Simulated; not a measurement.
# In31O47Cl at 2 levels of theory: results, times and hardware

The system is a supercell of composition In31O47Cl with a charge of −1 per cell. A run at the r²SCAN level (79 atoms, 1×1×1 k mesh) needed 53 s, on 8 threads of an Intel Xeon Platinum 8259CL (Cascade Lake). Every run below took under a minute.

Cell: 79 atoms, edges of 10.289 Å, angles of 90°, 13.79 Å³ per atom. Single points with forces, run with an electronic-structure code. Settings: a 1×1×1 k mesh; spin-polarised; total moment held. Each run used 8 threads of an Intel Xeon Platinum 8259CL (Cascade Lake).

| Method | Basis | Gap (eV) | Largest force (eV/Å) | Net moment (μB) | Wall time | Notes |
| --- | --- | --- | --- | --- | --- | --- |
| PBE | PAW (an earlier set), 420 eV | 0.11 | 0.028 | 1.00 | 15 s | started from an earlier run |
| r²SCAN | PAW (an earlier set), 500 eV | 0.14 | 0.257 | 1.00 | 53 s |  |

No cost ratio is given, since the runs differ in settings.

The r²SCAN run was launched with `dft run input.yaml --threads 8 --pin off --max-ram 19783MiB --backend cpu --events-out ev --progress --plain --runs-dir out`.

Times are wall-clock times, each measured once on a shared host, where other jobs can slow it. The times of the program are those of a development build of December 2026. With spin, its times can include a search for a lower state. Gaps lie between the cell's highest filled and lowest empty level on the k mesh. The results hold for the settings shown, and need not be converged.
